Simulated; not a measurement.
# How long does CCSD(T) take for CH7GeNS?

CH7GeNS (SMILES NC[S][GeH3]) has 11 atoms, and is taken here as neutral and with spin multiplicity 1. A run at the CCSD(T)/def2-TZVPP level (250 basis functions) needed 45 s, on 4 threads of an Intel Xeon 6975P-C (Granite Rapids). Every run below took under a minute.

Neighbour distances include: Ge–S 2.22 Å, C–S 1.82 Å, C–N 1.44 Å, Ge–H 1.53 to 1.54 Å. Single points, run with an electronic-structure code. Each run used 4 threads of an Intel Xeon 6975P-C (Granite Rapids).

| Method | Basis | Energy (hartree) | Correlation energy (hartree) | HOMO–LUMO gap (eV) | Dipole (D) | Wall time | Notes |
| --- | --- | --- | --- | --- | --- | --- | --- |
| LDA | def2-TZVPP (250 functions) | −2566.93803 | – | 4.72 | – | 0.90 s |  |
| BLYP-D4 | def2-TZVPP (250 functions) | −2572.34257 | – | 4.80 | – | 1.6 s |  |
| B97M-V | def2-TZVPP (250 functions) | −2571.82780 | – | 5.50 | – | 4.4 s |  |
| r²SCAN-D4 | def2-TZVPP (250 functions) | −2572.23174 | – | 5.42 | 2.41 | 2.8 s | also forces |
| HSE06-D4 | def2-TZVPP (250 functions) | −2571.80264 | – | 6.23 | – | 2.1 s |  |
| LC-ωPBE | def2-TZVPP (250 functions) | −2571.88313 | – | 11.90 | – | 1.9 s |  |
| PBE0-D4 | def2-TZVPP (250 functions) | −2571.81577 | – | 7.01 | – | 2.0 s |  |
| PBE-QIDH | def2-TZVPP (250 functions) | −2571.38403 | – | – | – | 3.7 s | 16 frozen orbitals |
| MP2 | def2-QZVPP (483 functions) | −2570.54403 | −1.13862 | – | – | 17 s | 16 frozen orbitals |
| RPA@PBE | def2-TZVPP (250 functions) | −2570.65485 | −1.37119 | – | – | 3.4 s | 16 frozen orbitals |
| CCSD(T) | def2-TZVPP (250 functions) | −2570.25792 | −0.91050 | – | – | 45 s | 16 frozen orbitals |

On like hardware and at like settings, PBE-QIDH/def2-TZVPP took about 2.2 times as long as BLYP-D4/def2-TZVPP, RPA@PBE/def2-TZVPP about 2.1 times and CCSD(T)/def2-TZVPP about 27 times. No ratio to BLYP-D4/def2-TZVPP is drawn for r²SCAN-D4/def2-TZVPP or MP2/def2-QZVPP, since the runs differ in settings.

Times are wall-clock times, each measured once on a shared host, where other jobs can slow it. The program was a development build of December 2026, and later builds may differ in speed. Unless noted, its times include a search for a lower state from other starts. The results hold for the settings shown, and need not be converged.
